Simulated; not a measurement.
What PBE and r²SCAN cost for Hg3CdTe4

The system is a crystal of composition Hg3CdTe4. A run at the r²SCAN level (8 atoms, 8×8×4 k mesh) finished in 6.7 min, on 1 thread of an Intel Xeon 6975P-C (Granite Rapids).

Cell: 8 atoms, space group P-4m2, edges of 4.700, 4.700 and 13.268 Å, angles of 90°, 36.63 Å³ per atom. Single points with forces and stress, computed with an electronic-structure code. Settings: no spin polarisation.

Method  Basis        k mesh  Gap (eV)  Pressure (GPa)  Largest force (eV/Å)  Wall time  Hardware                                       Notes
PBE     PAW, 420 eV  6×6×2   none      0.0             0.003                 9.4 s      4 threads, Arm Neoverse V2
PBEsol  PAW, 420 eV  8×8×4   none      −2.2            0.031                 4.3 min    1 thread, Intel Xeon 6975P-C (Granite Rapids)  also bands on a path, DOS, Bader charges, populations and fields on a grid
r²SCAN  PAW, 500 eV  8×8×4   none      −1.2            0.025                 6.7 min    1 thread, Intel Xeon 6975P-C (Granite Rapids)  also bands on a path, DOS, Bader charges and populations

No ratio to PBE is drawn for r²SCAN, since the runs differ in hardware and settings.

The r²SCAN run was launched with:
    dft run input.yaml --threads 1 --pin off --max-ram 2560MiB --backend cpu --events-out ev --progress --plain --runs-dir out

Times are wall-clock times, each measured once on a shared host, where other jobs can slow it. The program was a development build of December 2026, and later builds may differ in speed. Results belong to these settings; their convergence is not shown here.
